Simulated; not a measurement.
# How long does r²SCAN take for C2H8BO?

C2H8BO (SMILES B[OH+]CC) has 12 atoms, and is taken here with a charge of +1 and with spin multiplicity 1. A run at the r²SCAN-D4/def2-SVP level (96 basis functions) needed 1.4 s, on 2 threads of an Arm Neoverse V2. Every run below took under ten seconds.

Neighbour distances include: C–O 1.47 Å, B–O 1.35 Å, C–C 1.51 Å, O–H 0.97 Å. Single points, computed with an electronic-structure code. Each one ran with 2 threads of an Arm Neoverse V2.

| Method | Basis | Energy (hartree) | Wall time | Notes |
| --- | --- | --- | --- | --- |
| r²SCAN-D4 | def2-SVP (96 functions) | −180.56689 | 1.4 s | no search from other starts |
| HF | STO-3G (28 functions) | −177.52898 | 0.10 s |  |

No cost ratio is given, since the runs differ in settings.

The r²SCAN-D4/def2-SVP run was launched with `dft run input.yaml --threads 2 --pin off --max-ram 4350MiB --events-out events.jsonl --progress --plain --runs-dir runs`.

Times are wall-clock times, each measured once on a host shared with other jobs, which makes it rough. The times of the program are those of a development build of December 2026. Unless noted, its times include a search for a lower state from other starts. Results belong to these settings; their convergence is not shown here.
